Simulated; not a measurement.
# How long does CCSD(T) take for C4H6BBrF2?

C4H6BBrF2 (SMILES C=C(Br)CCB(F)F) has 14 atoms, and is taken here as neutral and with spin multiplicity 1. A run at the CCSD(T)/def2-SVP level (160 basis functions) finished in 4.1 min, on 2 threads of an Arm Neoverse N1. Every run below took under five minutes.

Neighbour distances include: C–Br 1.91 Å, B–F 1.32 to 1.33 Å, C–C 1.33 to 1.53 Å, B–C 1.57 Å. Single points, computed with an electronic-structure code. Each run used 2 threads of an Arm Neoverse N1.
- MP2 (def2-TZVPP, 349 functions; 16 frozen orbitals): 44 s; energy −2952.74863 hartree, correlation energy −1.53170 hartree
- CCSD(T) (def2-SVP, 160 functions; 16 frozen orbitals): 4.1 min; energy −2951.76325 hartree, correlation energy −1.30964 hartree

No cost ratio is given, since the runs differ in settings.

Another geometry was used too. Neighbour distances include: C–Br 1.92 Å, B–F 1.32 Å, C–C 1.32 to 1.54 Å, B–C 1.58 Å. Single point, computed with an electronic-structure code. Settings: def2-SVP (160 functions); no search from other starts. r²SCAN-D4 took 7.8 s on 2 threads of an Arm Neoverse N1. Result: energy −2954.04190 hartree, HOMO–LUMO gap 5.45 eV.

The CCSD(T)/def2-SVP run was launched with `dft run input.yaml --threads 2 --pin off --max-ram 5220MiB --events-out events.jsonl --progress --plain --runs-dir runs`.

Times are wall-clock times, each measured once on a host shared with other jobs, which makes it rough. The times of the program are those of a development build of December 2026. Unless noted, its times include a search for a lower state from other starts. The results hold for the settings shown, and need not be converged.
